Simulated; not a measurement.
# The cost of calculations on C3H8O2Si

C3H8O2Si (SMILES C[Si](C)(O)C=O) has 14 atoms, and is taken here as neutral and with spin multiplicity 1. A run at the CCSD(T)/def2-SVP level (128 basis functions) took 11 s, on 2 threads of an Intel Xeon 6975P-C (Granite Rapids). Every run below took under a minute.

Neighbour distances include: Si–O 1.67 Å, Si–C 1.88 to 1.94 Å, C–O 1.22 Å, O–H 0.97 Å. Single points, computed with an electronic-structure code. Hardware for each run: 2 threads of an Intel Xeon 6975P-C (Granite Rapids).

| Method | Basis | Energy (hartree) | Correlation energy (hartree) | Wall time | Notes |
| --- | --- | --- | --- | --- | --- |
| MP2 | def2-TZVPP (309 functions) | −558.20431 | −1.10206 | 7.8 s | 10 frozen orbitals |
| CCSD(T) | def2-SVP (128 functions) | −557.63633 | −0.96370 | 11 s | 10 frozen orbitals |

No ratio is drawn from the two times, since the runs differ in settings.

Another geometry was used too. Neighbour distances include: Si–O 1.63 Å, Si–C 1.90 to 1.92 Å, C–O 1.20 Å, O–H 0.95 Å. Single point, run with an electronic-structure code. Settings: def2-SVP (128 functions); no search from other starts. r²SCAN-D4 took 1.5 s on 2 threads of an Intel Xeon 6975P-C (Granite Rapids). Result: energy −558.64710 hartree, HOMO–LUMO gap 3.23 eV.

The CCSD(T)/def2-SVP run was launched with `dft run input.yaml --threads 2 --pin off --max-ram 5220MiB --events-out events.jsonl --progress --plain --runs-dir runs`.

Times are wall-clock times, each measured once on a shared host, where other jobs can slow it. The program was a development build of December 2026, and later builds may differ in speed. Unless noted, its times include a search for a lower state from other starts. The results hold for the settings shown, and need not be converged.
